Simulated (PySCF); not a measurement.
# The cost of calculations on C7H4FN

C7H4FN (SMILES N#CC=C1C=CC=C1F) has 13 atoms, and is taken here as neutral and with spin multiplicity 1. A TDDFT calculation at the PBE0/def2-SVPD level (215 basis functions) took 28 s in PySCF, on 1 thread of an Arm Neoverse V2. Every run below took under a minute.

Neighbour distances: C–F 1.33 Å, C–N 1.15 Å, C–C 1.34 to 1.47 Å, C–H 1.07 to 1.08 Å. TDDFT calculations with polarisability, run with PySCF 2.14.0 (with in-house routines). Settings: density fitting. Hardware for each run: 1 thread of an Arm Neoverse V2.
- HCTH407 (Sadlej pVTZ, 252 functions; 3 singlets): 58 s; lowest singlet excitation 2.07 eV, HOMO–LUMO gap 1.77 eV
- PBE0 (def2-SVPD, 215 functions; 6 singlets and 2 triplets): 28 s; lowest singlet excitation 2.47 eV, HOMO–LUMO gap 3.62 eV

No ratio is drawn from the two times, since the runs differ in settings.

Each time is the wall time of a single run on a shared host, where other jobs can slow it. Results belong to these settings; their convergence is not shown here.
